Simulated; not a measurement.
B4P3 at 3 levels of theory: results, times and hardware

B4P3 has 7 atoms, and is taken here with a charge of +1 and with spin multiplicity 3, which need not be its ground state. A run at the PBE0-D4/def2-TZVP level (235 basis functions) took 10 s, on 4 threads of an AMD EPYC 9R45 (Zen 5). Every run below took under a minute.

Neighbour distances: B–P 1.76 to 1.92 Å, B–B 1.60 to 1.84 Å. Single points, computed with an electronic-structure code. Settings: def2-TZVP (235 functions); unrestricted; no search from other starts. Each run used 4 threads of an AMD EPYC 9R45 (Zen 5).

Method        Energy (hartree)  Wall time  Notes
PBE-D4        −1122.55557       2.1 s      started from an earlier run
CAM-B3LYP-D4  −1123.07682       11 s       started from an earlier run
PBE0-D4       −1122.63892       10 s

No ratio to PBE-D4 is drawn for CAM-B3LYP-D4 or PBE0-D4, because of different settings or a start from an earlier run.

The PBE0-D4 run was launched with:
    dft run in.yaml --threads 4 --pin off --events-out ev --progress --plain --max-ram 4787MiB

Each time is the wall time of a single run on a shared host, where other jobs can slow it. The times of the program are those of a development build of December 2026. Results belong to these settings; their convergence is not shown here.
